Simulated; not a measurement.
# What PBE and full CI cost for Al2

Al2 has 2 atoms, and is taken here with a charge of +1 and with spin multiplicity 4, which need not be its ground state. A run at the full CI/cc-pVTZ level (68 basis functions) took 3.5 min, on 1 thread of an AMD EPYC 9R14 (Zen 4).

Neighbour distances: Al–Al 2.48 Å. Single points, run with an electronic-structure code.

| Method | Basis | Energy (hartree) | Correlation energy (hartree) | Wall time | Hardware | Notes |
| --- | --- | --- | --- | --- | --- | --- |
| PBE | cc-pVTZ (68 functions) | −484.20255 | – | 4.0 s | 1 thread, AMD EPYC 9R14 (Zen 4) | unrestricted |
| r²SCAN | cc-pVTZ (68 functions) | −484.42180 | – | 13 s | 1 thread, AMD EPYC 9R14 (Zen 4) | unrestricted |
| HF | cc-pVTZ (68 functions) | −483.52118 | – | 1.3 s | 1 thread, AMD EPYC 9R14 (Zen 4) | unrestricted |
| HSE06 | cc-pVTZ (68 functions) | −484.23651 | – | 6.0 s | 1 thread, AMD EPYC 9R14 (Zen 4) | unrestricted |
| PBE0 | cc-pVTZ (68 functions) | −484.24809 | – | 4.5 s | 1 thread, AMD EPYC 9R14 (Zen 4) | unrestricted |
| ωB97M-V | cc-pVTZ (68 functions) | −484.43412 | – | 13 s | 1 thread, AMD EPYC 9R14 (Zen 4) | unrestricted |
| B2PLYP | cc-pVTZ (68 functions) | −484.23927 | – | 4.5 s | 1 thread, AMD EPYC 9R14 (Zen 4) | 10 frozen orbitals; unrestricted |
| MP2 | 6-31G* (38 functions) | −483.52257 | −0.04563 | 0.66 s | 1 thread, Arm Neoverse V2 | 10 frozen orbitals; unrestricted; also forces |
| RPA@PBE | cc-pVTZ (68 functions) | −483.67329 | −0.16899 | 6.5 s | 1 thread, AMD EPYC 9R14 (Zen 4) | 10 frozen orbitals; unrestricted |
| MRCISD+Q(3,7) | cc-pVDZ (36 functions) | −483.57841 | – | 3.5 s | 1 thread, Arm Neoverse V2 | frozen core; restricted open-shell |
| CCSD(T) | cc-pVTZ (68 functions) | −483.59914 | −0.07794 | 4.7 s | 1 thread, AMD EPYC 9R14 (Zen 4) | 10 frozen orbitals; unrestricted |
| CCSD(T) | def2-QZVPP (140 functions) | −483.60761 | −0.08148 | 10 s | 1 × NVIDIA H100 + 2 threads, AMD EPYC 7R13 (Zen 3) | 10 frozen orbitals; unrestricted |
| CCSDT | def2-SVPD (48 functions) | −483.41521 | −0.06927 | 4.7 s | 1 thread, Arm Neoverse V2 | 10 frozen orbitals; unrestricted |
| CCSDT(Q) | cc-pVTZ (68 functions) | −483.60053 | −0.07934 | 17 s | 1 thread, AMD EPYC 9R14 (Zen 4) | 10 frozen orbitals; unrestricted |
| full CI | cc-pVTZ (68 functions) | −483.60048 | – | 3.5 min | 1 thread, AMD EPYC 9R14 (Zen 4) | 10 frozen orbitals; restricted open-shell |

No ratio to PBE/cc-pVTZ is drawn for the higher levels, because of different hardware or settings or searches for a lower state. CCSDT(Q)/cc-pVTZ lies 1.39 millihartree below CCSD(T)/cc-pVTZ.

The full CI/cc-pVTZ run was launched with `dft run in.yaml --threads 1 --pin off --events-out ev --progress --plain --max-ram 2393MiB`.

Each time is the wall time of a single run on a host shared with other jobs, which makes it rough. Other jobs may have used the GPU too. The program was a development build of December 2026, and later builds may differ in speed. Unless noted, its times include a search for a lower state from other starts. Results belong to these settings; their convergence is not shown here.
